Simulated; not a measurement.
# Ta3Se12: results and run times by method

Ta3Se12 has 15 atoms, and is taken here as neutral and with spin multiplicity 2. A run at the B3LYP-D4/def2-SVP level (480 basis functions) finished in 24 s, on one NVIDIA H100 GPU and 2 threads of an AMD EPYC 7R13 (Zen 3), building on an earlier run. Every run below took under a minute.

Neighbour distances: Ta–Ta 3.45 to 3.77 Å, Ta–Se 2.30 to 3.37 Å, Se–Se 2.34 to 2.86 Å. Single points, computed with an electronic-structure code. Settings: def2-SVP (480 functions); unrestricted; no search from other starts; density fitting; core potential; started from an earlier run. Hardware for each run: one NVIDIA H100 GPU and 2 threads of an AMD EPYC 7R13 (Zen 3).
- PBE-D4 (also forces): 15 s; energy −28982.79817 hartree, dipole 2.29 D
- r²SCAN-D4: 19 s; energy −28986.97605 hartree
- B3LYP-D4: 24 s; energy −28987.38866 hartree
- PBE0-D4: 26 s; energy −28983.50740 hartree
- r²SCAN0-D4: 32 s; energy −28986.65860 hartree

No ratio to PBE-D4 is drawn for the higher levels, since the runs differ in settings.

The B3LYP-D4 run was launched with `dft run in.yaml --threads 2 --pin off --events-out ev --progress --plain --max-ram 32768MiB --backend cuda --devices 0, --max-vram 18GiB`.

Times are wall-clock times, each measured once on a host shared with other jobs, which makes it rough. Other jobs may have used the GPU too. The times of the program are those of a development build of December 2026. Results belong to these settings; their convergence is not shown here.
